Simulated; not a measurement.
# What HF and r²SCAN cost for C5H4Cl3F

C5H4Cl3F (SMILES FC1(C(Cl)(Cl)Cl)C2CC21) has 13 atoms, and is taken here as neutral and with spin multiplicity 1. A run at the r²SCAN-D4/def2-SVP level (158 basis functions) finished in 2.1 s, on 4 threads of an Arm Neoverse V2.

Neighbour distances: C–Cl 1.77 to 1.78 Å, C–F 1.37 Å, C–C 1.49 to 1.51 Å, C–H 1.07 to 1.08 Å. Single points, computed with an electronic-structure code. Each one ran with 4 threads of an Arm Neoverse V2.

| Method | Basis | Energy (hartree) | Wall time | Notes |
| --- | --- | --- | --- | --- |
| r²SCAN-D4 | def2-SVP (158 functions) | −1672.40005 | 2.1 s | no search from other starts |
| HF | STO-3G (61 functions) | −1651.00669 | 0.26 s |  |

No ratio is drawn from the two times, since the runs differ in settings.

The r²SCAN-D4/def2-SVP run was launched with `dft run input.yaml --threads 4 --pin off --max-ram 7830MiB --events-out events.jsonl --progress --plain --runs-dir runs`.

Each time is the wall time of a single run on a shared host, where other jobs can slow it. The times of the program are those of a development build of December 2026. Unless noted, its times include a search for a lower state from other starts. Results belong to these settings; their convergence is not shown here.
